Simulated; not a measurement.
# The cost of calculations on C2H4Zn

C2H4Zn has 7 atoms, and is taken here as neutral and with spin multiplicity 1. A run at the B3LYP-D4/def2-TZVPP level (182 basis functions) took 0.85 s, on 2 threads of an AMD EPYC 9R45 (Zen 5). Every run below took under ten seconds.

Neighbour distances: Zn–C 1.84 Å, C–H 1.09 Å. Single points, run with an electronic-structure code. Settings: def2-TZVPP (182 functions). Each one ran with 2 threads of an AMD EPYC 9R45 (Zen 5).

| Method | Energy (hartree) | HOMO–LUMO gap (eV) | Wall time |
| --- | --- | --- | --- |
| PBE-D4 | −1857.51648 | – | 0.75 s |
| r²SCAN-D4 | −1857.82101 | – | 1.3 s |
| B3LYP-D4 | −1857.94144 | – | 0.85 s |
| PBE0-D4 | −1857.52201 | 1.99 | 0.95 s |
| ωB97M-V | −1857.70941 | – | 2.6 s |

With matching settings and hardware, ωB97M-V took about 2.0 times as long as r²SCAN-D4. No ratio to r²SCAN-D4 is drawn for B3LYP-D4 or PBE0-D4, because of a very short run.

The B3LYP-D4 run was launched with `dft run in.yaml --threads 2 --pin off --events-out ev --progress --plain --max-ram 4352MiB`.

Each time is the wall time of a single run on a host shared with other jobs, which makes it rough. The times of the program are those of a development build of December 2026. Unless noted, its times include a search for a lower state from other starts. Results belong to these settings; their convergence is not shown here.
